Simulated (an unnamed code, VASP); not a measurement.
# What r²SCAN cost for La2TaO5

The system is a crystal of composition La2TaO5. A run at the r²SCAN level (8 atoms, 12×12×12 k mesh) needed 83 s in the unnamed code, on 1 thread of an AMD EPYC 9R45 (Zen 5).

Starting cell: 8 atoms, space group I-4m2, edges of 8.109 Å, angles of 152°, 152° and 40°, 14.62 Å³ per atom. Relaxation of cell and atoms, run with VASP 6.6.1. Settings: plane waves to 520 eV with PAW (La, O, Ta_pv); a 10×10×10 k mesh; no spin polarisation. PBE result: relaxed volume 14.95 Å³/atom, no gap.

Another cell: 8 atoms, space group I-4m2, edges of 8.314 Å, angles of 152.8°, 152.8° and 38.8°, 14.97 Å³ per atom. Single point with forces and stress, computed with the unnamed code. Settings: plane waves to 500 eV with PAW; a 12×12×12 k mesh; no spin polarisation. r²SCAN took 83 s on 1 thread of an AMD EPYC 9R45 (Zen 5). Result: no gap, pressure −3.2 GPa, largest force 0.363 eV/Å.

The r²SCAN run was launched with `dft run input.yaml --threads 1 --pin off --max-ram 2560MiB --backend cpu --events-out ev --progress --plain --runs-dir out`.

Times are wall-clock times, each measured once on a shared host, where other jobs can slow it. The unnamed code was a development build of December 2026, and later builds may differ in speed. The results hold for the settings shown, and need not be converged.
